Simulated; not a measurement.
# How long does r²SCAN take for CdTe2?

The system is a crystal of composition CdTe2. A run at the r²SCAN level (6 atoms, 8×8×4 k mesh) needed 59 s, on 1 thread of an Arm Neoverse V2. Every run below took under five minutes.

Starting cell: 6 atoms, space group P4/nmm, edges of 4.452, 4.452 and 11.939 Å, angles of 90°, 39.44 Å³ per atom. Relaxation of cell and atoms, computed with an electronic-structure code. Settings: plane waves to 420 eV with PAW; an 8×8×4 k mesh; no spin polarisation. PBE took 1.8 min on 1 thread of an Arm Neoverse V2. Result: relaxed volume 39.06 Å³/atom, no gap.

Another cell: 6 atoms, space group P4/nmm, edges of 4.425, 4.425 and 11.968 Å, angles of 90°, 39.06 Å³ per atom. Single point with forces and stress, computed with an electronic-structure code. Settings: plane waves to 500 eV with PAW; an 8×8×4 k mesh; no spin polarisation. r²SCAN took 59 s on 1 thread of an Arm Neoverse V2. Result: no gap, pressure −0.8 GPa, largest force 0.209 eV/Å.

The r²SCAN run was launched with `dft run input.yaml --threads 1 --pin off --max-ram 2560MiB --backend cpu --events-out ev --progress --plain --runs-dir out`.

Each time is the wall time of a single run on a shared host, where other jobs can slow it. The program was a development build of December 2026, and later builds may differ in speed. The results hold for the settings shown, and need not be converged.
